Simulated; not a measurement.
# What PBE and PBE0 cost for C8H21AlSe

C8H21AlSe has 31 atoms, and is taken here with a charge of −1 and with spin multiplicity 2. A run at the PBE0-D4/def2-SVP level (267 basis functions) needed 57 s, on 4 threads of an AMD EPYC.

Neighbour distances include: Al–Se 2.64 Å, C–Se 1.96 Å, Al–C 2.00 to 2.01 Å, C–C 1.54 Å. Single points, computed with an electronic-structure code. Settings: def2-SVP (267 functions); unrestricted; no search from other starts. Hardware for each run: 4 threads of an AMD EPYC.

| Method | Energy (hartree) | Wall time | Notes |
| --- | --- | --- | --- |
| PBE-D4 | −2959.90970 | 30 s | started from an earlier run |
| BHLYP-D4 | −2960.63686 | 52 s | started from an earlier run |
| PBE0-D4 | −2960.07895 | 57 s |  |

No ratio to PBE-D4 is drawn for BHLYP-D4 or PBE0-D4, because of different settings or a start from an earlier run. The highest filled level lies above zero in at least one run, where the extra charge is then held only by the finite basis.

The PBE0-D4 run was launched with `dft run in.yaml --threads 4 --pin off --events-out ev --progress --plain --max-ram 6963MiB`.

Each time is the wall time of a single run on a shared host, where other jobs can slow it. The times of the program are those of a development build of December 2026. Results belong to these settings; their convergence is not shown here.
